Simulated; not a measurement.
Timings for Mg3Fe: PBE and r²SCAN

The system is a crystal of composition Mg3Fe. A relaxation of cell and atoms at the r²SCAN level (4 atoms, 12×12×12 k mesh) needed 3.1 min, on 1 thread of an Intel Xeon Platinum 8375C (Ice Lake). Every run below took under five minutes.

Starting cell: 4 atoms, space group Fm-3m, edges of 4.815 Å, angles of 60°, 19.73 Å³ per atom. Relaxations of cell and atoms, computed with an electronic-structure code. Further output: populations. Settings: a 12×12×12 k mesh; spin-polarised.

Method  Basis        Relaxed volume (Å³/atom)  Gap (eV)  Net moment (μB)  Wall time  Hardware                                              Notes
PBE     PAW, 420 eV  18.57                     none      2.46             62 s       1 thread, Intel Xeon Platinum 8581C (Emerald Rapids)  also fields on a grid
r²SCAN  PAW, 500 eV  18.73                     none      2.66             3.1 min    1 thread, Intel Xeon Platinum 8375C (Ice Lake)

No ratio is drawn from the two times, since the runs differ in hardware and settings.

The r²SCAN run was launched with:
    dft run input.yaml --threads 1 --pin off --max-ram 3072MiB --backend cpu --events-out ev --progress --plain --runs-dir out

Each time is the wall time of a single run on a host shared with other jobs, which makes it rough. The times of the program are those of a development build of December 2026. With spin, its times can include a search for a lower state. Some runs may not have reached the lowest state. Results belong to these settings; their convergence is not shown here.
